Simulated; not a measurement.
# Timings for CH6AlSSi: PBE0, CCSD(T) and more

CH6AlSSi has 10 atoms, and is taken here with a charge of +1 and with spin multiplicity 1. A run at the CCSD(T)/def2-SVP level (98 basis functions) took 4.2 s, on 2 threads of an Arm Neoverse V1. Every run below took under ten seconds.

Neighbour distances include: Si–S 2.17 Å, Al–S 2.14 Å, Al–Si 2.67 Å, Al–C 1.92 Å. Single points, run with an electronic-structure code. Each one ran with 2 threads of an Arm Neoverse V1.

| Method | Basis | Energy (hartree) | Correlation energy (hartree) | HOMO–LUMO gap (eV) | Wall time | Notes |
| --- | --- | --- | --- | --- | --- | --- |
| PBE0 | def2-TZVPD (223 functions) | −971.24912 | – | 6.45 | 9.0 s | also forces |
| MP2 | def2-TZVPP (241 functions) | −970.14831 | −0.53493 | – | 5.1 s | 16 frozen orbitals |
| CCSD(T) | def2-SVP (98 functions) | −969.73326 | −0.49452 | – | 4.2 s | 16 frozen orbitals |

No ratio to PBE0/def2-TZVPD is drawn for MP2/def2-TZVPP or CCSD(T)/def2-SVP, since the runs differ in settings.

The CCSD(T)/def2-SVP run was launched with `dft run input.yaml --threads 2 --pin off --max-ram 4350MiB --events-out events.jsonl --progress --plain --runs-dir runs`.

Each time is the wall time of a single run on a shared host, where other jobs can slow it. The program was a development build of December 2026, and later builds may differ in speed. Unless noted, its times include a search for a lower state from other starts. Results belong to these settings; their convergence is not shown here.
